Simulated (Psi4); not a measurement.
# The cost of calculations on CH4BN

CH4BN (SMILES [BH2-]N=C) has 7 atoms, and is taken here with a charge of −1 and with spin multiplicity 2. A run at the MP2/heavy-aug-cc-pVTZ level (194 basis functions) finished in 6.0 s in Psi4, on 1 thread of an Intel Xeon Platinum 8488C (Sapphire Rapids). Every run below took under a minute.

Neighbour distances: C–N 1.32 Å, B–N 1.38 Å, C–H 1.09 to 1.11 Å, B–H 1.21 to 1.23 Å. Single points, run with Psi4 1.11. Settings: unrestricted.

| Method | Basis | Energy (hartree) | Correlation energy (hartree) | Wall time | Hardware | Notes |
| --- | --- | --- | --- | --- | --- | --- |
| BLYP | def2-SVPD (92 functions) | −119.95483 | – | 24 s | 1 thread, Intel Xeon Platinum 8581C (Emerald Rapids) |  |
| HF | 3-21G (35 functions) | −118.59702 | – | 1.6 s | 1 thread, Intel Xeon Platinum 8581C (Emerald Rapids) | also forces |
| B3LYP | 6-311G** (78 functions) | −120.12426 | – | 16 s | 1 thread, Intel Xeon 6975P-C (Granite Rapids) |  |
| PBE0 | def2-SVP (62 functions) | −119.83841 | – | 16 s | 1 thread, Intel Xeon 6975P-C (Granite Rapids) | also forces |
| MP2 | heavy-aug-cc-pVTZ (194 functions) | −119.81294 | −0.48735 | 6.0 s | 1 thread, Intel Xeon Platinum 8488C (Sapphire Rapids) | 3 frozen orbitals; density fitting with cc-pvqz-jkfit; density fitting for correlation |
| MP3 | DZ (38 functions) | −119.49167 | −0.25397 | 3.6 s | 1 thread, Intel Xeon Platinum 8581C (Emerald Rapids) | 3 frozen orbitals; density fitting; density fitting for correlation; Cartesian functions; also forces |
| CCSD | 6-31G* (53 functions) | −119.65928 | −0.39353 | 8.4 s | 1 thread, Intel Xeon Platinum 8581C (Emerald Rapids) | 3 frozen orbitals; Cartesian functions |

No ratio to BLYP/def2-SVPD is drawn for the higher levels, since the runs differ in hardware or settings. The highest filled level lies above zero in at least one run, where the extra charge is then held only by the finite basis.

The MP2/heavy-aug-cc-pVTZ run was launched with `psi4 -i ch4bn.inp -o ch4bn.out -n 1`.

Times are wall-clock times, each measured once on a shared host, where other jobs can slow it. Results belong to these settings; their convergence is not shown here.
